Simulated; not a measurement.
# The cost of calculations on C3H6BBrO

C3H6BBrO has 12 atoms, and is taken here as neutral and with spin multiplicity 1. A run at the r²SCAN-D4/def2-SVP level (132 basis functions) took 2.7 s, on 2 threads of an Intel Xeon Platinum 8259CL (Cascade Lake). Every run below took under ten seconds.

Neighbour distances include: C–Br 1.97 Å, B–Br 2.54 Å, C–O 1.42 to 1.45 Å, C–C 1.52 to 1.53 Å. Single points, run with an electronic-structure code. Hardware for each run: 2 threads of an Intel Xeon Platinum 8259CL (Cascade Lake).

| Method | Basis | Energy (hartree) | HOMO–LUMO gap (eV) | Wall time | Notes |
| --- | --- | --- | --- | --- | --- |
| r²SCAN-D4 | def2-SVP (132 functions) | −2791.46840 | 4.08 | 2.7 s | no search from other starts |
| HF | STO-3G (49 functions) | −2758.56044 | – | 0.51 s |  |

No ratio is drawn from the two times, since the runs differ in settings.

The r²SCAN-D4/def2-SVP run was launched with `dft run input.yaml --threads 2 --pin off --max-ram 5220MiB --events-out events.jsonl --progress --plain --runs-dir runs`.

Each time is the wall time of a single run on a shared host, where other jobs can slow it. The program was a development build of December 2026, and later builds may differ in speed. Unless noted, its times include a search for a lower state from other starts. Results belong to these settings; their convergence is not shown here.
